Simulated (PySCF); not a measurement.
# C6H12N at 2 levels of theory: results, times and hardware

C6H12N (SMILES CCC(C)C#[N+]C) has 19 atoms, and is taken here with a charge of +1 and with spin multiplicity 1. An NMR calculation at the PBE0/pcSseg-1 level (179 basis functions) needed 25 s in PySCF, on 1 thread of an Arm Neoverse V1.

Neighbour distances: C–N 1.15 to 1.38 Å, C–C 1.41 to 1.55 Å, C–H 1.09 to 1.10 Å. NMR calculations, computed with PySCF 2.14.0 (with in-house routines). Settings: density fitting. Each one ran with 1 thread of an Arm Neoverse V1.

| Method | Basis | Mean C shielding (ppm) | Mean H shielding (ppm) | HOMO–LUMO gap (eV) | Wall time | Notes |
| --- | --- | --- | --- | --- | --- | --- |
| OPBE | 6-31G* (122 functions) | 158.5 | 29.91 | 5.86 | 22 s |  |
| PBE0 | pcSseg-1 (179 functions) | 145.6 | 29.24 | 8.23 | 25 s | also field gradients |

No cost ratio is given, since the runs differ in settings.

Each time is the wall time of a single run on a host shared with other jobs, which makes it rough. The results hold for the settings shown, and need not be converged.
